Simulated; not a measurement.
# The cost of calculations on C4H4ClNO

C4H4ClNO (SMILES Cc1cnoc1Cl) has 11 atoms, and is taken here as neutral and with spin multiplicity 1. A run at the r²SCAN-D4/def2-SVP level (122 basis functions) needed 1.9 s, on 2 threads of an Intel Xeon at 2.7 GHz. Every run below took under ten seconds.

Neighbour distances include: C–Cl 1.69 Å, N–O 1.35 Å, C–O 1.34 Å, C–N 1.30 Å. Single points, computed with an electronic-structure code. Hardware for each run: 2 threads of an Intel Xeon at 2.7 GHz.

| Method | Basis | Energy (hartree) | Wall time | Notes |
| --- | --- | --- | --- | --- |
| r²SCAN-D4 | def2-SVP (122 functions) | −744.40916 | 1.9 s | no search from other starts |
| HF | STO-3G (43 functions) | −734.06741 | 0.32 s |  |

No cost ratio is given, since the runs differ in settings.

The r²SCAN-D4/def2-SVP run was launched with `dft run input.yaml --threads 2 --pin off --max-ram 4350MiB --events-out events.jsonl --progress --plain --runs-dir runs`.

Times are wall-clock times, each measured once on a shared host, where other jobs can slow it. The program was a development build of December 2026, and later builds may differ in speed. Unless noted, its times include a search for a lower state from other starts. The results hold for the settings shown, and need not be converged.
